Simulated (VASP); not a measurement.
# How long does r²SCAN take for Ga2AsSe4?

The system is a crystal of composition Ga2AsSe4. A run at the r²SCAN level (7 atoms, 8×8×8 k mesh) finished in 47 min in VASP, with 1 MPI rank on an AMD EPYC (Zen 5).

Cell: 7 atoms, space group I-4, edges of 6.610 Å, angles of 122.9°, 122.9° and 85°, 27.76 Å³ per atom. Single points with forces and stress, run with VASP 6.6.1. Settings: an 8×8×8 k mesh; no spin polarisation.

| Method | Basis | Gap (eV) | Pressure (GPa) | Largest force (eV/Å) | Wall time | Hardware |
| --- | --- | --- | --- | --- | --- | --- |
| PBE | PAW (As, Ga_d, Se), 500 eV | none | 0.1 | 0.019 | 7.0 min | 1 MPI rank, Intel Xeon |
| r²SCAN | PAW (As, Ga_d, Se), 550 eV | none | −1.8 | 0.226 | 47 min | 1 MPI rank, AMD EPYC (Zen 5) |

No cost ratio is given, since the runs differ in hardware and settings. The time of r²SCAN includes a first step with PBE, which took 11 min.

Each step of the r²SCAN run was launched with `mpirun -np 1 vasp_std > vasp.out`.

Times are wall-clock times, each measured once on a shared host, where other jobs can slow it. Results belong to these settings; their convergence is not shown here.
